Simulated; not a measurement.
# The cost of calculations on CH4AuNSi

CH4AuNSi (SMILES C[Si](=N)[Au]) has 8 atoms, and is taken here as neutral and with spin multiplicity 1. A run at the CCSD(T)/def2-TZVP level (163 basis functions) finished in 70 s, on 2 threads of an Arm Neoverse V2. Every run below took under five minutes.

Neighbour distances include: Au–Si 2.31 Å, Si–N 1.61 Å, Si–C 1.87 Å, N–H 1.02 Å. Single points, computed with an electronic-structure code. Settings: core potential. Hardware for each run: 2 threads of an Arm Neoverse V2.
- PBE0 (def2-TZVPD, 196 functions; also forces): 5.7 s; energy −520.32417 hartree, HOMO–LUMO gap 4.50 eV, dipole 3.11 D
- CCSD(T) (def2-TZVP, 163 functions; 7 frozen orbitals): 70 s; energy −519.37548 hartree, correlation energy −0.95953 hartree

No ratio is drawn from the two times, since the runs differ in settings.

The CCSD(T)/def2-TZVP run was launched with `dft run input.yaml --threads 2 --pin off --max-ram 4350MiB --events-out events.jsonl --progress --plain --runs-dir runs`.

Times are wall-clock times, each measured once on a host shared with other jobs, which makes it rough. The program was a development build of December 2026, and later builds may differ in speed. Unless noted, its times include a search for a lower state from other starts. The results hold for the settings shown, and need not be converged.
